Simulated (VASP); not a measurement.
# B8As8 at 2 levels of theory: results, times and hardware

The system is a slab of composition B8As8. A run at the r²SCAN level (16 atoms, 4×3×1 k mesh) took 9.7 min in VASP, with 1 MPI rank on an Intel Xeon. Every run below took under ten minutes.

Cell: 16 atoms, edges of 3.371, 4.768 and 24.800 Å, angles of 90°. Single points with forces and stress, computed with VASP 6.6.1. Settings: no spin polarisation. Each run used 1 MPI rank on an Intel Xeon.
- PBEsol (plane waves to 420 eV with PAW (As, B); 6×4×1 mesh): 4.8 min; gap 0.24 eV, largest force 0.084 eV/Å
- r²SCAN (plane waves to 460 eV with PAW (As, B); 4×3×1 mesh): 9.7 min; gap 0.55 eV, largest force 0.133 eV/Å

No cost ratio is given, since the runs differ in settings. The time of r²SCAN includes a first step with PBE, which took 3.0 min.

Each step of the r²SCAN run was launched with `mpirun -np 1 vasp_std > vasp.out`.

Times are wall-clock times, each measured once on a shared host, where other jobs can slow it. Gaps lie between the cell's highest filled and lowest empty level on the k mesh. Results belong to these settings; their convergence is not shown here.
